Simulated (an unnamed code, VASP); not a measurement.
# How long does r²SCAN take for UAsS?

The system is a crystal of composition UAsS. A run at the r²SCAN level (6 atoms, 5×5×3 k mesh) needed 12 s in the unnamed code, on 2 threads of an Intel Xeon 6975P-C (Granite Rapids).

Starting cell: 6 atoms, space group P4/nmm, edges of 3.874, 3.874 and 8.158 Å, angles of 90°, 20.41 Å³ per atom. Relaxation of cell and atoms, computed with VASP 6.6.1. Further output: populations. Settings: plane waves to 600 eV with PAW (As, S, U); a 5×5×3 k mesh; spin-polarised; PBE. Result: relaxed volume 20.12 Å³/atom, no gap, net moment 4.66 μB.

The cell is the same as at the start above. Single point with forces and stress, computed with the unnamed code. Settings: plane waves to 500 eV with PAW; a 5×5×3 k mesh; no spin polarisation. r²SCAN took 12 s on 2 threads of an Intel Xeon 6975P-C (Granite Rapids). Result: no gap, pressure −4.1 GPa, largest force 0.283 eV/Å.

The r²SCAN run was launched with `dft run input.yaml --threads 2 --pin off --max-ram 5120MiB --backend cpu --events-out ev --progress --plain --runs-dir out`.

Each time is the wall time of a single run on a shared host, where other jobs can slow it. The times of the unnamed code are those of a development build of December 2026. Some runs may not have reached the lowest state. The results hold for the settings shown, and need not be converged.
